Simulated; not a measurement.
# How long does B3LYP5 take for Si2H5O3F?

Si2H5O3F has 11 atoms, and is taken here with a charge of +1 and with spin multiplicity 2. A run at the B3LYP5/6-31G level (72 basis functions) finished in 6.5 s, on 4 threads of an Arm Neoverse V2.

Neighbour distances include: Si–Si 2.35 Å, Si–F 1.60 Å, Si–O 1.64 to 1.66 Å, Si–H 1.48 Å. Single points with forces, computed with an electronic-structure code. Settings: restricted open-shell. Each run used 4 threads of an Arm Neoverse V2.

| Method | Basis | Energy (hartree) | Wall time |
| --- | --- | --- | --- |
| LDA | def2-SVP (117 functions) | −902.32262 | 4.6 s |
| B3LYP5 | 6-31G (72 functions) | −906.85389 | 6.5 s |

No cost ratio is given, since the runs differ in settings.

The B3LYP5/6-31G run was launched with `dft run in.yaml --threads 4 --pin off --events-out ev --progress --plain --max-ram 10444MiB`.

Each time is the wall time of a single run on a shared host, where other jobs can slow it. The times of the program are those of a development build of December 2026. Unless noted, its times include a search for a lower state from other starts. The results hold for the settings shown, and need not be converged.
